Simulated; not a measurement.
What PBE and r²SCAN cost for PbS

The system is a crystal of composition PbS. A run at the r²SCAN level (4 atoms, 8×8×3 k mesh) finished in 47 s, on 1 thread of an Arm Neoverse V1.

Starting cell: 4 atoms, space group C2/m, edges of 4.219, 4.219 and 11.222 Å, angles of 94°, 94° and 90°, 49.70 Å³ per atom. Relaxation of cell and atoms, run with an electronic-structure code. Settings: plane waves to 420 eV with PAW; a 6×6×4 k mesh; no spin polarisation. PBE took 61 s on 1 thread of an Arm Neoverse V2. Result: relaxed volume 50.32 Å³/atom, gap 2.07 eV.

Another cell: 4 atoms, space group C2/m, edges of 4.130, 4.130 and 11.759 Å, angles of 93.7°, 93.7° and 89.2°, 49.93 Å³ per atom. Single point with forces, stress, populations, fields on a grid and field gradients, run with an electronic-structure code. Settings: plane waves to 500 eV with PAW; an 8×8×3 k mesh; no spin polarisation. r²SCAN took 47 s on 1 thread of an Arm Neoverse V1. Result: gap 1.85 eV, pressure 0.8 GPa, largest force 0.166 eV/Å.

The r²SCAN run was launched with:
    dft run input.yaml --threads 1 --pin off --max-ram 3072MiB --backend cpu --events-out ev --progress --plain --runs-dir out

Each time is the wall time of a single run on a host shared with other jobs, which makes it rough. The times of the program are those of a development build of December 2026. Gaps are read on the k mesh, which can miss the band edges. Results belong to these settings; their convergence is not shown here.
